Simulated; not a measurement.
What r²SCAN and CCSD(T) cost for Si2NH2Cl

Si2NH2Cl (SMILES [SiH2]=N[Si]Cl) has 6 atoms, and is taken here as neutral and with spin multiplicity 1. A run at the CCSD(T)/def2-TZVP level (154 basis functions) finished in 47 s, on 1 thread of an Arm Neoverse V1. Every run below took under a minute.

Neighbour distances: Si–Cl 2.15 Å, Si–N 1.59 to 1.69 Å, Si–H 1.48 Å. Single points, computed with an electronic-structure code. Each one ran with 1 thread of an Arm Neoverse V1.

Method   Basis                       Energy (hartree)  Correlation energy (hartree)  HOMO–LUMO gap (eV)  Dipole (D)  Wall time  Notes
PBE0     def2-TZVPD (187 functions)  −1094.75600       –                             4.11                5.03        12 s       also forces
CCSD(T)  def2-TZVP (154 functions)   −1093.71860       −0.66106                      –                   –           47 s       16 frozen orbitals

No ratio is drawn from the two times, since the runs differ in settings.

Another geometry was used too. Neighbour distances: Si–Cl 2.13 Å, Si–N 1.61 to 1.71 Å, Si–H 1.46 Å. Single point, run with an electronic-structure code. Settings: def2-SVP (78 functions); no search from other starts. r²SCAN-D4 took 2.8 s on 1 thread of an Arm Neoverse V1. Result: energy −1094.66771 hartree.

The CCSD(T)/def2-TZVP run was launched with:
    dft run input.yaml --threads 1 --pin off --max-ram 2610MiB --events-out events.jsonl --progress --plain --runs-dir runs

Each time is the wall time of a single run on a shared host, where other jobs can slow it. The times of the program are those of a development build of December 2026. Unless noted, its times include a search for a lower state from other starts. The results hold for the settings shown, and need not be converged.
